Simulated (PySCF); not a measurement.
# C3FN at 4 levels of theory: results, times and hardware

C3FN (SMILES N#CC#CF) has 5 atoms, and is taken here as neutral and with spin multiplicity 1. An NMR calculation at the PBE0/pcSseg-2 level (180 basis functions) took 18 s in PySCF, on 1 thread of an Arm Neoverse N1. Every run below took under a minute.

Neighbour distances: C–F 1.26 Å, C–N 1.15 Å, C–C 1.20 to 1.37 Å. NMR calculations, computed with PySCF 2.14.0 (with in-house routines). Settings: pcSseg-2 (180 functions); density fitting. Hardware for each run: 1 thread of an Arm Neoverse N1.

| Method | Mean C shielding (ppm) | HOMO–LUMO gap (eV) | Wall time | Notes |
| --- | --- | --- | --- | --- |
| KT3 | 121.6 | 5.52 | 21 s |  |
| B97-2 | 116.0 | 7.36 | 15 s |  |
| PBE0 | 114.4 | 7.69 | 18 s | also field gradients |
| ωB97X-D | 113.7 | 11.30 | 18 s |  |

At the same numerical settings on the same kind of machine, ωB97X-D took about 0.87 times as long as KT3. A ratio under one can come from fewer iterations or a quieter host. No ratio to KT3 is drawn for PBE0, since the runs differ in settings.

Times are wall-clock times, each measured once on a shared host, where other jobs can slow it. Results belong to these settings; their convergence is not shown here.
